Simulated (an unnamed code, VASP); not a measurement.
# How long does HSE06 take for LiP?

The system is a crystal of composition LiP. A run at the HSE06 level (16 atoms, 2×2×2 k mesh) took 4.2 min in VASP, on one NVIDIA H100 GPU and 1 MPI rank on an AMD EPYC 7R13 (Zen 3).

Starting cell: 16 atoms, space group P2_1/c, edges of 5.582, 4.940 and 10.255 Å, angles of 90°, 118.2° and 90°, 15.58 Å³ per atom. Relaxations of cell and atoms, run with the unnamed code. Settings: no spin polarisation.
- PBE (plane waves to 420 eV with PAW; 6×6×4 mesh; also fields on a grid): relaxed volume 15.68 Å³/atom, gap 0.85 eV
- r²SCAN (plane waves to 500 eV with PAW (an earlier set); 4×4×2 mesh): relaxed volume 15.66 Å³/atom, gap 1.22 eV

Another cell: 16 atoms, space group P2_1/c, edges of 5.598, 4.950 and 10.241 Å, angles of 90°, 118° and 90°, 15.66 Å³ per atom. Single point with forces, stress and fields on a grid, computed with VASP 6.6.1. Settings: plane waves to 650 eV with PAW (Li_sv, P); a 2×2×2 k mesh; no spin polarisation. HSE06 (PRECFOCK = Fast) took 4.2 min on one NVIDIA H100 GPU and 1 MPI rank on an AMD EPYC 7R13 (Zen 3). Result: gap 1.71 eV, pressure −1.1 GPa, largest force 0.143 eV/Å.

The time of HSE06 includes a first step with PBE, which took 36 s.

Each step of the HSE06 run was launched with `mpirun -np 1 vasp_std > vasp.out`.

Each time is the wall time of a single run on a host shared with other jobs, which makes it rough. Other jobs may have used the GPU too. The unnamed code was a development build of December 2026. Gaps are read on the k mesh, which can miss the band edges. The results hold for the settings shown, and need not be converged.
